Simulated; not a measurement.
# The cost of calculations on GaSi2H4ClF

GaSi2H4ClF has 9 atoms, and is taken here with a charge of +1 and with spin multiplicity 1. A run at the CCSD(T)/def2-SVP level (120 basis functions) finished in 9.9 s, on 2 threads of an Intel Xeon Platinum 8375C (Ice Lake). Every run below took under a minute.

Neighbour distances include: Ga–Cl 2.10 Å, Ga–Si 2.46 Å, Ga–F 2.24 Å, Si–Si 2.37 Å. Single points, run with an electronic-structure code. Each run used 2 threads of an Intel Xeon Platinum 8375C (Ice Lake).

| Method | Basis | Energy (hartree) | Correlation energy (hartree) | HOMO–LUMO gap (eV) | Wall time | Notes |
| --- | --- | --- | --- | --- | --- | --- |
| PBE0 | def2-SVPD (168 functions) | −3064.75201 | – | 6.38 | 5.7 s | also forces |
| MP2 | def2-TZVPP (261 functions) | −3063.20931 | −0.87215 | – | 6.9 s | 25 frozen orbitals |
| CCSD(T) | def2-SVP (120 functions) | −3062.35708 | −0.76075 | – | 9.9 s | 25 frozen orbitals |

No ratio to PBE0/def2-SVPD is drawn for MP2/def2-TZVPP or CCSD(T)/def2-SVP, since the runs differ in settings.

The CCSD(T)/def2-SVP run was launched with `dft run input.yaml --threads 2 --pin off --max-ram 4350MiB --events-out events.jsonl --progress --plain --runs-dir runs`.

Each time is the wall time of a single run on a host shared with other jobs, which makes it rough. The times of the program are those of a development build of December 2026. Unless noted, its times include a search for a lower state from other starts. Results belong to these settings; their convergence is not shown here.
